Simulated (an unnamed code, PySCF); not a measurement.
# C5H8F2 at 4 levels of theory: results, times and hardware

C5H8F2 (SMILES FC1CCC(F)C1) has 15 atoms, and is taken here as neutral and with spin multiplicity 1. A run at the CCSD(T)/def2-SVP level (138 basis functions) took 43 s in the unnamed code, on 2 threads of an Arm Neoverse V2.

Neighbour distances: C–F 1.40 Å, C–C 1.53 to 1.55 Å, C–H 1.11 Å. Single points, run with the unnamed code. Each one ran with 2 threads of an Arm Neoverse V2.

| Method | Basis | Energy (hartree) | Correlation energy (hartree) | Wall time | Notes |
| --- | --- | --- | --- | --- | --- |
| MP2 | def2-TZVPP (329 functions) | −394.36952 | −1.33967 | 12 s | 7 frozen orbitals |
| CCSD(T) | def2-SVP (138 functions) | −393.71681 | −1.14899 | 43 s | 7 frozen orbitals |

No cost ratio is given, since the runs differ in settings.

Another geometry was used too. Neighbour distances: C–F 1.38 Å, C–C 1.53 to 1.54 Å, C–H 1.09 to 1.10 Å. NMR calculation, computed with PySCF 2.14.0 (with in-house routines). Settings: pcSseg-1 (159 functions); density fitting; PBE0. Result: mean C shielding 125.2 ppm, mean H shielding 28.81 ppm, HOMO–LUMO gap 9.99 eV.

Neighbour distances: C–F 1.38 Å, C–C 1.53 to 1.54 Å, C–H 1.09 to 1.10 Å. Single point, computed with the unnamed code. Settings: def2-SVP (138 functions); no search from other starts. r²SCAN-D4 took 2.6 s on 2 threads of an Arm Neoverse V2. Result: energy −394.52734 hartree, HOMO–LUMO gap 8.41 eV.

The CCSD(T)/def2-SVP run was launched with `dft run input.yaml --threads 2 --pin off --max-ram 5220MiB --events-out events.jsonl --progress --plain --runs-dir runs`.

Times are wall-clock times, each measured once on a host shared with other jobs, which makes it rough. The times of the unnamed code are those of a development build of December 2026. Unless noted, its times include a search for a lower state from other starts. Results belong to these settings; their convergence is not shown here.
